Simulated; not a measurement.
# SiN2H5Br at 4 levels of theory: results, times and hardware

SiN2H5Br (SMILES N=[SiH-]([NH3+])Br) has 9 atoms, and is taken here as neutral and with spin multiplicity 1. A run at the CCSD(T)/def2-SVP level (103 basis functions) finished in 17 s, on 1 thread of an Arm Neoverse V1. Every run below took under a minute.

Neighbour distances: Si–Br 2.32 Å, Si–N 1.61 to 1.96 Å, Si–H 1.49 Å, N–H 1.01 to 1.03 Å. Single points, computed with an electronic-structure code. Hardware for each run: 1 thread of an Arm Neoverse V1.
- PBE0 (def2-TZVPD, 219 functions; also forces): 17 s; energy −2975.72394 hartree, HOMO–LUMO gap 5.55 eV, dipole 5.01 D
- MP2 (def2-TZVPP, 222 functions; 16 frozen orbitals): 9.6 s; energy −2974.10513 hartree, correlation energy −0.84083 hartree
- CCSD(T) (def2-SVP, 103 functions; 16 frozen orbitals): 17 s; energy −2973.43168 hartree, correlation energy −0.73208 hartree

No ratio to PBE0/def2-TZVPD is drawn for MP2/def2-TZVPP or CCSD(T)/def2-SVP, since the runs differ in settings.

Another geometry was used too. Neighbour distances: Si–Br 2.30 Å, Si–N 1.62 to 1.95 Å, Si–H 1.45 Å, N–H 1.01 to 1.02 Å. Single point, computed with an electronic-structure code. Settings: def2-SVP (103 functions); no search from other starts. r²SCAN-D4 took 3.6 s on 1 thread of an Arm Neoverse V1. Result: energy −2975.61888 hartree.

The CCSD(T)/def2-SVP run was launched with `dft run input.yaml --threads 1 --pin off --max-ram 2610MiB --events-out events.jsonl --progress --plain --runs-dir runs`.

Each time is the wall time of a single run on a host shared with other jobs, which makes it rough. The program was a development build of December 2026, and later builds may differ in speed. Unless noted, its times include a search for a lower state from other starts. Results belong to these settings; their convergence is not shown here.
